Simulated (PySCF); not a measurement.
# What r²SCAN and TPSSh cost for CeH4

CeH4 has 5 atoms, and is taken here with a charge of −1 and with spin multiplicity 1. A run at the TPSSh level (53 basis functions) took 1.9 s in PySCF, on 2 threads of an Arm Neoverse V1, building on an earlier run. Every run below took under ten seconds.

Neighbour distances: Ce–H 2.20 Å. Single points with forces, run with PySCF 2.14.0. Settings: Ce lcecp-1-SVP with ECP47, H def2-SVP (53 functions); density fitting; one f electron in the core, outside the multiplicity; started from an earlier run. Each one ran with 2 threads of an Arm Neoverse V1.

| Method | Energy (hartree) | HOMO–LUMO gap (eV) | Wall time |
| --- | --- | --- | --- |
| r²SCAN | −34.59733 | 4.26 | 2.0 s |
| TPSSh | −34.60593 | 4.91 | 1.9 s |

No cost ratio is given, because of a start from an earlier run.

The TPSSh run was launched with `OMP_NUM_THREADS=2 python run.py`.

Each time is the wall time of a single run on a shared host, where other jobs can slow it. The results hold for the settings shown, and need not be converged.
